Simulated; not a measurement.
How long does CCSD(T) take for SiH3SO?

SiH3SO has 6 atoms, and is taken here with a charge of −1 and with spin multiplicity 1. A run at the CCSD(T)/def2-TZVPPD level (190 basis functions) finished in 30 s, on 2 threads of an Arm Neoverse V2. Every run below took under a minute.

Neighbour distances: Si–S 2.05 Å, Si–H 1.58 Å, O–H 0.96 to 0.98 Å. No bond of normal length joins H2O and SiHS, which come within 2.06 Å. Single points, computed with an electronic-structure code. Settings: def2-TZVPPD (190 functions). Each run used 2 threads of an Arm Neoverse V2.

Method     Energy (hartree)  Correlation energy (hartree)  HOMO–LUMO gap (eV)  Wall time  Notes
PBE-D4     −764.43947        –                             –                   1.6 s
r²SCAN-D4  −764.73895        –                             –                   3.3 s
B3LYP-D4   −764.88454        –                             –                   2.7 s
PBE0-D4    −764.49216        –                             3.46                2.3 s
ωB97M-V    −764.76336        –                             –                   7.0 s
CCSD(T)    −763.78787        −0.62393                      –                   30 s       11 frozen orbitals

With matching settings and hardware, r²SCAN-D4 took about 2.1 times as long as PBE-D4, ωB97M-V about 4.5 times and CCSD(T) about 19 times.

The CCSD(T) run was launched with:
    dft run in.yaml --threads 2 --pin off --events-out ev --progress --plain --max-ram 4352MiB

Each time is the wall time of a single run on a host shared with other jobs, which makes it rough. The program was a development build of December 2026, and later builds may differ in speed. Unless noted, its times include a search for a lower state from other starts. Results belong to these settings; their convergence is not shown here.
